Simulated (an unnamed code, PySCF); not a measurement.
# Timings for C3H4FN: OLYP, G₀W₀@SVWN5 and more

C3H4FN (SMILES C=NC=CF) has 9 atoms, and is taken here as neutral and with spin multiplicity 1. A run at the G₀W₀@SVWN5/cc-pVDZ level (90 basis functions) needed 41 s in PySCF, on 1 thread of an Arm Neoverse V1.

Neighbour distances: C–F 1.34 Å, C–N 1.26 to 1.38 Å, C–C 1.33 Å, C–H 1.08 to 1.09 Å. NMR calculations with field gradients, computed with PySCF 2.14.0 (with in-house routines). Settings: pcSseg-1 (105 functions); density fitting.
- OLYP (also a triplet excitation): 7.4 s on 1 thread of an Arm Neoverse V2; mean C shielding 36.9 ppm, mean H shielding 24.45 ppm, HOMO–LUMO gap 4.02 eV
- PW91 (continuum solvent, dimethylsulfoxide; also a triplet excitation): 4.9 s on 1 thread of an Arm Neoverse V2; mean C shielding 26.8 ppm, mean H shielding 24.10 ppm, HOMO–LUMO gap 4.03 eV
- PBE0: 11 s on 1 thread of an Arm Neoverse N1; mean C shielding 33.2 ppm, mean H shielding 24.31 ppm, HOMO–LUMO gap 6.05 eV

No ratio to OLYP is drawn for PBE0, since the runs differ in hardware and settings.

Another geometry was used too. Neighbour distances: C–F 1.34 Å, C–N 1.26 to 1.38 Å, C–C 1.33 Å, C–H 1.08 to 1.10 Å. Single point, computed with PySCF 2.14.0. Settings: cc-pVDZ (90 functions). G₀W₀@SVWN5 took 41 s on 1 thread of an Arm Neoverse V1. Result: HOMO–LUMO gap 10.02 eV.

The GW gap is that between quasiparticle levels.

Another geometry was used too. Neighbour distances: C–F 1.35 Å, C–N 1.26 to 1.37 Å, C–C 1.33 Å, C–H 1.08 to 1.09 Å. Single point, run with the unnamed code. Settings: def2-SVP (90 functions); no search from other starts. r²SCAN-D4 result: energy −270.90263 hartree.

The G₀W₀@SVWN5/cc-pVDZ run was launched with `OMP_NUM_THREADS=1 python calc.py`.

Each time is the wall time of a single run on a shared host, where other jobs can slow it. The results hold for the settings shown, and need not be converged.
